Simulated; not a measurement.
# C5H7: results and run times by method

C5H7 has 12 atoms, and is taken here as neutral and with spin multiplicity 2. A run at the CCSD(T)/def2-TZVP level (197 basis functions) finished in 8.5 min, on 4 threads of an Arm Neoverse V2, building on an earlier run.

Neighbour distances: C–C 1.33 to 1.47 Å, C–H 1.09 to 1.11 Å. Single points, run with an electronic-structure code. Settings: def2-TZVP (197 functions); unrestricted; no search from other starts; started from an earlier run. Each one ran with 4 threads of an Arm Neoverse V2.

| Method | Energy (hartree) | Correlation energy (hartree) | Dipole (D) | Wall time | Notes |
| --- | --- | --- | --- | --- | --- |
| PBE-D4 | −194.43298 | – | 1.21 | 2.5 s | also forces |
| r²SCAN-D4 | −194.57549 | – | – | 3.9 s |  |
| PBE0-D4 | −194.45525 | – | – | 3.2 s |  |
| r²SCAN0-D4 | −194.55496 | – | – | 9.5 s |  |
| ωB97X-V | −194.62894 | – | – | 8.0 s |  |
| RPA@PBE | −194.62034 | −1.28895 | – | 3.5 s | 5 frozen orbitals |
| CCSD(T) | −194.23403 | −0.84213 | – | 8.5 min | 5 frozen orbitals |

No ratio to PBE-D4 is drawn for the higher levels, since the runs differ in settings. ⟨S²⟩ of the unrestricted determinant reaches 1.33, against 0.75 for a pure spin state. The T1 diagnostic reaches 0.047, so coupled cluster is less dependable here than usual.

The CCSD(T) run was launched with `dft run in.yaml --threads 4 --pin off --events-out ev --progress --plain --max-ram 4787MiB`.

Times are wall-clock times, each measured once on a host shared with other jobs, which makes it rough. The times of the program are those of a development build of December 2026. Results belong to these settings; their convergence is not shown here.
